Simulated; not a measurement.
Timings for C5H5ClOSi: r²SCAN, CCSD(T) and more

C5H5ClOSi (SMILES O=CC1=C[SiH](Cl)C=C1) has 13 atoms, and is taken here as neutral and with spin multiplicity 1. A run at the CCSD(T)/def2-SVP level (145 basis functions) finished in 83 s, on 2 threads of an Intel Xeon at 2.5 GHz (Skylake/Cascade Lake). Every run below took under five minutes.

Neighbour distances include: Si–Cl 2.07 Å, Si–C 1.87 to 1.88 Å, C–O 1.21 Å, C–C 1.35 to 1.49 Å. Single points, computed with an electronic-structure code. Each one ran with 2 threads of an Intel Xeon at 2.5 GHz (Skylake/Cascade Lake).

Method   Basis                       Energy (hartree)  Correlation energy (hartree)  Wall time  Notes
MP2      def2-TZVPP (340 functions)  −1016.99383       −1.30433                      52 s       16 frozen orbitals
CCSD(T)  def2-SVP (145 functions)    −1016.26487       −1.14125                      83 s       16 frozen orbitals

No ratio is drawn from the two times, since the runs differ in settings.

Another geometry was used too. Neighbour distances include: Si–Cl 2.01 Å, Si–C 1.89 Å, C–O 1.20 Å, C–C 1.34 to 1.47 Å. Single point, computed with an electronic-structure code. Settings: def2-SVP (145 functions); no search from other starts. r²SCAN-D4 took 7.8 s on 2 threads of an Intel Xeon at 2.5 GHz (Skylake/Cascade Lake). Result: energy −1017.81987 hartree, HOMO–LUMO gap 2.66 eV.

The CCSD(T)/def2-SVP run was launched with:
    dft run input.yaml --threads 2 --pin off --max-ram 5220MiB --events-out events.jsonl --progress --plain --runs-dir runs

Times are wall-clock times, each measured once on a shared host, where other jobs can slow it. The times of the program are those of a development build of December 2026. Unless noted, its times include a search for a lower state from other starts. The results hold for the settings shown, and need not be converged.
